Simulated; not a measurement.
# What PBE and HSE06 cost for BSi23O48

The system is a supercell of composition BSi23O48 with a charge of +1 per cell. A run at the HSE06 level (72 atoms, 1×1×1 shifted k mesh) needed 48 s, on one NVIDIA GB300 GPU and 8 threads of an Arm Neoverse V2.

Cell: 72 atoms, edges of 10.042, 10.042 and 11.019 Å, angles of 90°, 90° and 120°, 13.36 Å³ per atom. Single points with forces, run with an electronic-structure code. Settings: a 1×1×1 k mesh; spin-polarised; total moment held. Hardware for each run: one NVIDIA H100 GPU and 4 threads of an AMD EPYC 7R13 (Zen 3).
- PBE (plane waves to 420 eV with PAW (an earlier set); started from an earlier run): 2.6 s; gap 0.12 eV, largest force 0.019 eV/Å, net moment 2.00 μB
- r²SCAN (plane waves to 500 eV with PAW (an earlier set)): 3.0 s; gap 0.20 eV, largest force 0.347 eV/Å, net moment 2.00 μB

No ratio is drawn from the two times, since the runs differ in settings.

Another structure of this composition: 72 atoms, edges of 9.902, 9.902 and 10.886 Å, angles of 90°, 90° and 120°, 12.84 Å³ per atom. Single point with forces, populations and analysis of states, run with an electronic-structure code. Settings: plane waves to 420 eV with PAW; a 1×1×1 shifted k mesh; spin-polarised; symmetry off. HSE06 took 48 s on one NVIDIA GB300 GPU and 8 threads of an Arm Neoverse V2. Result: gap 0.68 eV, largest force 1.757 eV/Å, net moment 2.00 μB.

The forces show that the atoms are well away from equilibrium.

The HSE06 run was launched with `dft run in.yaml --threads 8 --pin off --max-ram 118750MiB --runs-dir r --events-out ev --progress --plain --backend cuda --devices 0,`.

Times are wall-clock times, each measured once on a shared host, where other jobs can slow it. Other jobs may have used the GPU too. The program was a development build of December 2026, and later builds may differ in speed. With spin, its times can include a search for a lower state. Gaps lie between the cell's highest filled and lowest empty level on the k mesh. The 1×1×1 mesh is coarse, and a denser one would cost more. The results hold for the settings shown, and need not be converged.
